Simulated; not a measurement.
# C4H5BrClF: results and run times by method

C4H5BrClF (SMILES CC(F)(Br)C=CCl) has 12 atoms, and is taken here as neutral and with spin multiplicity 1. A run at the CCSD(T)/def2-SVP level (145 basis functions) finished in 18 s, on 4 threads of an Intel Xeon Platinum 8375C (Ice Lake).

Neighbour distances include: C–Br 2.00 Å, C–Cl 1.72 Å, C–F 1.35 Å, C–C 1.34 to 1.51 Å. Single points, run with an electronic-structure code. Hardware for each run: 4 threads of an Intel Xeon Platinum 8375C (Ice Lake).
- MP2 (def2-TZVPP, 315 functions; 19 frozen orbitals): 7.5 s; energy −3287.19335 hartree, correlation energy −1.37497 hartree
- CCSD(T) (def2-SVP, 145 functions; 19 frozen orbitals): 18 s; energy −3286.22326 hartree, correlation energy −1.17748 hartree

No cost ratio is given, since the runs differ in settings.

Another geometry was used too. Neighbour distances include: C–Br 2.03 Å, C–Cl 1.71 Å, C–F 1.35 Å, C–C 1.33 to 1.52 Å. Single point, computed with an electronic-structure code. Settings: def2-SVP (145 functions); no search from other starts. r²SCAN-D4 took 1.2 s on 4 threads of an Intel Xeon Platinum 8375C (Ice Lake). Result: energy −3288.79029 hartree.

The CCSD(T)/def2-SVP run was launched with `dft run input.yaml --threads 4 --pin off --max-ram 7830MiB --events-out events.jsonl --progress --plain --runs-dir runs`.

Times are wall-clock times, each measured once on a host shared with other jobs, which makes it rough. The program was a development build of December 2026, and later builds may differ in speed. Unless noted, its times include a search for a lower state from other starts. The results hold for the settings shown, and need not be converged.
